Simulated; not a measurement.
# The cost of calculations on CH4B2Cl

CH4B2Cl has 8 atoms, and is taken here with a charge of −1 and with spin multiplicity 1. A run at the CCSD(T)/def2-TZVPPD level (230 basis functions) finished in 99 s, on 2 threads of an Arm Neoverse V2. Every run below took under five minutes.

Neighbour distances: C–Cl 1.82 Å, B–C 1.48 Å, B–H 1.21 Å. Single points, run with an electronic-structure code. Settings: def2-TZVPPD (230 functions). Each run used 2 threads of an Arm Neoverse V2.

| Method | Energy (hartree) | Correlation energy (hartree) | HOMO–LUMO gap (eV) | Wall time | Notes |
| --- | --- | --- | --- | --- | --- |
| PBE-D4 | −550.15646 | – | – | 3.0 s |  |
| r²SCAN-D4 | −550.39088 | – | – | 5.5 s |  |
| B3LYP-D4 | −550.52670 | – | – | 3.8 s |  |
| PBE0-D4 | −550.20983 | – | 4.94 | 3.5 s |  |
| ωB97M-V | −550.40773 | – | – | 12 s |  |
| CCSD(T) | −549.76342 | −0.65553 | – | 99 s | 8 frozen orbitals |

On like hardware and at like settings, r²SCAN-D4 took about 1.8 times as long as PBE-D4, ωB97M-V about 3.8 times and CCSD(T) about 33 times.

The CCSD(T) run was launched with `dft run in.yaml --threads 2 --pin off --events-out ev --progress --plain --max-ram 4352MiB`.

Each time is the wall time of a single run on a host shared with other jobs, which makes it rough. The program was a development build of December 2026, and later builds may differ in speed. Unless noted, its times include a search for a lower state from other starts. Results belong to these settings; their convergence is not shown here.
